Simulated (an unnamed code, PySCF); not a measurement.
# Timings for C5H7N3O: r²SCAN and more

C5H7N3O (SMILES COc1nncnc1C) has 16 atoms, and is taken here as neutral and with spin multiplicity 1.

Neighbour distances include: C–O 1.33 to 1.42 Å, N–N 1.31 Å, C–N 1.31 to 1.34 Å, C–C 1.43 to 1.49 Å. Single points, computed with the unnamed code. Each run used 4 threads of an Arm Neoverse V2.

| Method | Basis | Energy (hartree) | Wall time | Notes |
| --- | --- | --- | --- | --- |
| r²SCAN-D4 | def2-SVP (161 functions) | −433.62050 | 2.4 s | no search from other starts |
| HF | STO-3G (52 functions) | −426.11454 | 0.24 s |  |

No cost ratio is given, since the runs differ in settings.

Neighbour distances include: C–O 1.33 to 1.42 Å, N–N 1.31 Å, C–N 1.31 to 1.34 Å, C–C 1.43 to 1.49 Å. NMR calculation with field gradients and fields on a grid, computed with PySCF 2.14.0 (with in-house routines). Settings: pcSseg-1 (188 functions); density fitting; PBE0. Result: mean C shielding 74.3 ppm, mean H shielding 27.35 ppm, HOMO–LUMO gap 5.10 eV.

The r²SCAN-D4/def2-SVP run was launched with `dft run input.yaml --threads 4 --pin off --max-ram 7830MiB --events-out events.jsonl --progress --plain --runs-dir runs`.

Each time is the wall time of a single run on a shared host, where other jobs can slow it. The unnamed code was a development build of December 2026, and later builds may differ in speed. Unless noted, its times include a search for a lower state from other starts. Results belong to these settings; their convergence is not shown here.
